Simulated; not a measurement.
What LDA and CCSD(T) cost for CH3FOSSi

CH3FOSSi (SMILES O[Si]1(F)CS1) has 8 atoms, and is taken here as neutral and with spin multiplicity 1. A run at the CCSD(T)/def2-TZVPP level (219 basis functions) finished in 2.3 min, on 2 threads of an Arm Neoverse V2. Every run below took under five minutes.

Neighbour distances include: Si–S 2.06 Å, Si–F 1.58 Å, Si–O 1.62 Å, C–S 1.92 Å. Single points, run with an electronic-structure code. Each run used 2 threads of an Arm Neoverse V2.

Method     Basis                       Energy (hartree)  Correlation energy (hartree)  HOMO–LUMO gap (eV)  Dipole (D)  Wall time  Notes
LDA        def2-TZVPP (219 functions)  −898.85028        –                             4.76                –           1.6 s
revPBE-D4  def2-TZVPP (219 functions)  −902.71840        –                             4.88                –           2.7 s
B97M-V     def2-TZVPP (219 functions)  −902.67679        –                             5.47                –           13 s
r²SCAN-D4  def2-TZVPP (219 functions)  −902.75825        –                             5.41                2.14        6.5 s      also forces
HSE06-D4   def2-TZVPP (219 functions)  −902.40651        –                             6.27                –           4.5 s
PBE0-D4    def2-TZVPP (219 functions)  −902.43014        –                             7.06                –           3.9 s
ωB97X-V    def2-TZVPP (219 functions)  −902.72730        –                             11.56               –           11 s
B2PLYP     def2-TZVPP (219 functions)  −902.52624        –                             –                   –           7.5 s      13 frozen orbitals
MP2        def2-QZVPP (401 functions)  −901.67286        −1.01858                      –                   –           24 s       13 frozen orbitals
RPA@PBE    def2-TZVPP (219 functions)  −902.03395        −1.47261                      –                   –           6.5 s      13 frozen orbitals
CCSD(T)    def2-TZVPP (219 functions)  −901.62710        −1.00345                      –                   –           2.3 min    13 frozen orbitals

With matching settings and hardware, B2PLYP/def2-TZVPP took about 4.8 times as long as LDA/def2-TZVPP, RPA@PBE/def2-TZVPP about 4.2 times and CCSD(T)/def2-TZVPP about 89 times. No ratio to LDA/def2-TZVPP is drawn for r²SCAN-D4/def2-TZVPP or MP2/def2-QZVPP, since the runs differ in settings.

The CCSD(T)/def2-TZVPP run was launched with:
    dft run in.yaml --threads 2 --pin off --events-out ev --progress --plain --max-ram 4352MiB

Times are wall-clock times, each measured once on a host shared with other jobs, which makes it rough. The times of the program are those of a development build of December 2026. Unless noted, its times include a search for a lower state from other starts. Results belong to these settings; their convergence is not shown here.
